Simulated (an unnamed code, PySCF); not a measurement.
# C4H10GeO: results and run times by method

C4H10GeO (SMILES CC=CC[O][GeH3]) has 16 atoms, and is taken here as neutral and with spin multiplicity 1.

Neighbour distances include: Ge–O 1.74 Å, C–O 1.42 Å, C–C 1.33 to 1.50 Å, Ge–H 1.49 to 1.51 Å. Single points, computed with the unnamed code. Each one ran with 4 threads of an Intel Xeon Platinum 8375C (Ice Lake).
- r²SCAN-D4 (def2-SVP, 152 functions; no search from other starts): 1.2 s; energy −2310.05776 hartree
- HF (STO-3G, 53 functions): 0.24 s; energy −2281.01966 hartree

No cost ratio is given, since the runs differ in settings.

Another geometry was used too. Neighbour distances include: Ge–O 1.74 Å, C–O 1.41 Å, C–C 1.32 to 1.50 Å, Ge–H 1.49 to 1.51 Å. TDDFT calculation with polarisability, run with PySCF 2.14.0 (with in-house routines). Settings: def2-SVPD (221 functions); density fitting; WP04 (1 singlet and 5 triplets; Tamm–Dancoff). Result: lowest singlet excitation 6.28 eV, HOMO–LUMO gap 6.47 eV.

The r²SCAN-D4/def2-SVP run was launched with `dft run input.yaml --threads 4 --pin off --max-ram 7830MiB --events-out events.jsonl --progress --plain --runs-dir runs`.

Times are wall-clock times, each measured once on a shared host, where other jobs can slow it. The times of the unnamed code are those of a development build of December 2026. Unless noted, its times include a search for a lower state from other starts. The results hold for the settings shown, and need not be converged.
